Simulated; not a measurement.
# What B97M-V and PBE0 cost for BSiH7O

BSiH7O (SMILES [BH3-][OH+][SiH3]) has 10 atoms, and is taken here as neutral and with spin multiplicity 3, which need not be its ground state. A run at the PBE0/def2-TZVPD level (183 basis functions) finished in 20 s, on 2 threads of an Arm Neoverse V2.

Neighbour distances include: Si–O 1.72 Å, B–O 1.64 Å, Si–H 1.48 to 1.49 Å, O–H 0.96 Å. Single point, computed with an electronic-structure code. Settings: def2-TZVPD (183 functions); unrestricted. PBE0 took 20 s on 2 threads of an Arm Neoverse V2. Result: energy −393.35666 hartree.

Another geometry was used too. Neighbour distances include: Si–O 1.70 Å, B–O 1.65 Å, Si–H 1.47 to 1.49 Å, O–H 0.96 Å. Single point, computed with an electronic-structure code. Settings: STO-3G (26 functions); restricted open-shell; no search from other starts. B97M-V took 1.9 s on 4 threads of an Arm Neoverse V1. Result: energy −388.72403 hartree.

The PBE0/def2-TZVPD run was launched with `dft run input.yaml --threads 2 --pin off --max-ram 5220MiB --events-out events.jsonl --progress --plain --runs-dir runs`.

Times are wall-clock times, each measured once on a shared host, where other jobs can slow it. The program was a development build of December 2026, and later builds may differ in speed. Unless noted, its times include a search for a lower state from other starts. The results hold for the settings shown, and need not be converged.
